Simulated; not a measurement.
How long does CCSD(T) take for ZrNH2Cl3?

ZrNH2Cl3 has 7 atoms, and is taken here as neutral and with spin multiplicity 3, which need not be its ground state. A run at the CCSD(T)/def2-SVP level (109 basis functions) took 84 s, on 2 threads of an Arm Neoverse V1. Every run below took under five minutes.

Neighbour distances: Zr–Cl 2.35 to 2.36 Å, Zr–N 2.00 Å, N–H 1.03 Å. Single points, computed with an electronic-structure code. Settings: def2-TZVP (194 functions); unrestricted; no search from other starts; core potential. Hardware for each run: 2 threads of an Arm Neoverse V2.

Method     Energy (hartree)  Wall time  Notes
PBE-D4     −1483.20333       8.5 s      started from an earlier run
r²SCAN-D4  −1483.71878       19 s       started from an earlier run
PBE0-D4    −1483.28405       16 s

No ratio to PBE-D4 is drawn for r²SCAN-D4 or PBE0-D4, because of different settings or a start from an earlier run.

Another geometry was used too. Neighbour distances: Zr–Cl 2.36 to 2.43 Å, Zr–N 2.27 Å, N–H 1.02 to 1.03 Å. Single points, run with an electronic-structure code. Settings: unrestricted; core potential. Hardware for each run: 2 threads of an Arm Neoverse V1.

Method   Basis                       Energy (hartree)  Correlation energy (hartree)  Wall time  Notes
MP2      def2-TZVPP (241 functions)  −1482.00087       −1.06731                      32 s       16 frozen orbitals
CCSD(T)  def2-SVP (109 functions)    −1481.21558       −0.82804                      84 s       16 frozen orbitals

No cost ratio is given, since the runs differ in settings.

The CCSD(T)/def2-SVP run was launched with:
    dft run input.yaml --threads 2 --pin off --max-ram 5220MiB --events-out events.jsonl --progress --plain --runs-dir runs

Times are wall-clock times, each measured once on a host shared with other jobs, which makes it rough. The program was a development build of December 2026, and later builds may differ in speed. Unless noted, its times include a search for a lower state from other starts. The results hold for the settings shown, and need not be converged.
